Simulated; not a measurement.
# What r²SCAN and CCSD(T) cost for C4H6BrF3

C4H6BrF3 (SMILES CC(C)(Br)C(F)(F)F) has 14 atoms, and is taken here as neutral and with spin multiplicity 1. A run at the CCSD(T)/def2-SVP level (160 basis functions) took 2.9 min, on 2 threads of an Intel Xeon at 2.7 GHz.

Neighbour distances: C–Br 2.00 Å, C–F 1.34 to 1.35 Å, C–C 1.53 to 1.54 Å, C–H 1.10 Å. Single points, run with an electronic-structure code. Each run used 2 threads of an Intel Xeon at 2.7 GHz.
- MP2 (def2-TZVPP, 349 functions; 16 frozen orbitals): 36 s; energy −3027.61097 hartree, correlation energy −1.70310 hartree
- CCSD(T) (def2-SVP, 160 functions; 16 frozen orbitals): 2.9 min; energy −3026.47319 hartree, correlation energy −1.42468 hartree

No ratio is drawn from the two times, since the runs differ in settings.

Another geometry was used too. Neighbour distances: C–Br 1.98 Å, C–F 1.34 to 1.35 Å, C–C 1.52 to 1.53 Å, C–H 1.09 Å. Single point, computed with an electronic-structure code. Settings: def2-SVP (160 functions); no search from other starts. r²SCAN-D4 took 4.8 s on 2 threads of an Intel Xeon at 2.7 GHz. Result: energy −3028.86977 hartree, HOMO–LUMO gap 5.81 eV.

The CCSD(T)/def2-SVP run was launched with `dft run input.yaml --threads 2 --pin off --max-ram 5220MiB --events-out events.jsonl --progress --plain --runs-dir runs`.

Each time is the wall time of a single run on a host shared with other jobs, which makes it rough. The times of the program are those of a development build of December 2026. Unless noted, its times include a search for a lower state from other starts. Results belong to these settings; their convergence is not shown here.
